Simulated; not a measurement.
# CHN3O2 at 8 levels of theory: results, times and hardware

CHN3O2 (SMILES N#[N+][O-].N=C=O) has 7 atoms, and is taken here as neutral and with spin multiplicity 1. A run at the RPA@PBE/aug-cc-pVDZ level (147 basis functions) finished in 14 s, on 1 thread of an Intel Xeon at 2.5 GHz (Skylake/Cascade Lake). Every run below took under a minute.

Neighbour distances include: N–O 1.15 Å, C–O 1.16 Å, N–N 1.10 Å, C–N 1.19 Å. No bond of normal length joins CHNO and N2O, which come within 2.82 Å. Single points, run with an electronic-structure code. Settings: aug-cc-pVDZ (147 functions). Each one ran with 1 thread of an Intel Xeon at 2.5 GHz (Skylake/Cascade Lake).

| Method | Energy (hartree) | Correlation energy (hartree) | Wall time | Notes |
| --- | --- | --- | --- | --- |
| BLYP-D3(BJ)-ATM | −353.36349 | – | 8.1 s |  |
| r²SCAN-D3(BJ) | −353.23068 | – | 9.9 s |  |
| B3LYP-D3(BJ)-ATM | −353.40287 | – | 8.1 s |  |
| LC-ωPBE | −353.16178 | – | 9.3 s |  |
| r²SCANh | −353.20038 | – | 12 s |  |
| B2PLYP | −353.10988 | – | 17 s | 6 frozen orbitals |
| MP2 | −352.52673 | −1.02332 | 11 s | 6 frozen orbitals |
| RPA@PBE | −352.92527 | −1.48627 | 14 s | 6 frozen orbitals |

At the same numerical settings on the same kind of machine, B2PLYP took about 2.1 times as long as BLYP-D3(BJ)-ATM, MP2 about 1.3 times and RPA@PBE about 1.7 times.

The RPA@PBE run was launched with `dft run input.yaml --threads 1 --pin off --max-ram 2610MiB --events-out events.jsonl --progress --plain --runs-dir runs`.

Times are wall-clock times, each measured once on a host shared with other jobs, which makes it rough. The program was a development build of December 2026, and later builds may differ in speed. Unless noted, its times include a search for a lower state from other starts. The results hold for the settings shown, and need not be converged.
